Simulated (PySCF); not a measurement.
# Timings for C7H4ClN: revPBE and PBE0

C7H4ClN (SMILES N#Cc1ccccc1Cl) has 13 atoms, and is taken here as neutral and with spin multiplicity 1. An NMR calculation at the PBE0/pcSseg-1 level (180 basis functions) finished in 22 s in PySCF, on 1 thread of an Arm Neoverse V2. Every run below took under a minute.

Neighbour distances: C–Cl 1.73 Å, C–N 1.15 Å, C–C 1.38 to 1.41 Å, C–H 1.08 Å. NMR calculations with field gradients, computed with PySCF 2.14.0 (with in-house routines). Settings: density fitting. Hardware for each run: 1 thread of an Arm Neoverse V2.
- revPBE (pcSseg-0, 93 functions; also a triplet excitation): 22 s; mean C shielding 56.4 ppm, mean H shielding 25.90 ppm, HOMO–LUMO gap 4.20 eV
- PBE0 (pcSseg-1, 180 functions): 22 s; mean C shielding 52.8 ppm, mean H shielding 23.96 ppm, HOMO–LUMO gap 5.94 eV

No cost ratio is given, since the runs differ in settings.

Each time is the wall time of a single run on a shared host, where other jobs can slow it. The results hold for the settings shown, and need not be converged.
